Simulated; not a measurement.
# The cost of calculations on CuNH3Cl

CuNH3Cl has 6 atoms, and is taken here with a charge of +1 and with spin multiplicity 2. A run at the CCSD(T)/def2-TZVPP level (179 basis functions) needed 2.6 min, on 4 threads of an Arm Neoverse V2. Every run below took under ten minutes.

Neighbour distances: Cu–Cl 2.08 Å, Cu–N 1.94 Å, N–H 1.02 Å. Single points, run with an electronic-structure code. Settings: unrestricted. Hardware for each run: 4 threads of an Arm Neoverse V2.

| Method | Basis | Energy (hartree) | Correlation energy (hartree) | Wall time | Notes |
| --- | --- | --- | --- | --- | --- |
| PBE-D4 | def2-TZVPP (179 functions) | −2156.60329 | – | 52 s |  |
| r²SCAN-D4 | def2-TZVPP (179 functions) | −2157.02623 | – | 2.9 min |  |
| B3LYP-D4 | def2-TZVPP (179 functions) | −2157.16584 | – | 58 s |  |
| PBE0-D4 | def2-TZVPP (179 functions) | −2156.63370 | – | 57 s |  |
| ωB97M-V | def2-TZVPP (179 functions) | −2156.94654 | – | 2.8 min |  |
| B2PLYP | def2-TZVPP (179 functions) | −2156.61803 | – | 24 s | 15 frozen orbitals |
| MP2 | def2-QZVPP (317 functions) | −2155.44772 | −0.86908 | 5.0 min | 15 frozen orbitals |
| CCSD(T) | def2-TZVPP (179 functions) | −2155.36205 | −0.84216 | 2.6 min | 15 frozen orbitals |

No ratio to PBE-D4/def2-TZVPP is drawn for the higher levels, because of different settings or searches for a lower state.

The CCSD(T)/def2-TZVPP run was launched with `dft run in.yaml --threads 4 --pin off --events-out ev --progress --plain --max-ram 10444MiB`.

Times are wall-clock times, each measured once on a host shared with other jobs, which makes it rough. The program was a development build of December 2026, and later builds may differ in speed. Unless noted, its times include a search for a lower state from other starts. The results hold for the settings shown, and need not be converged.
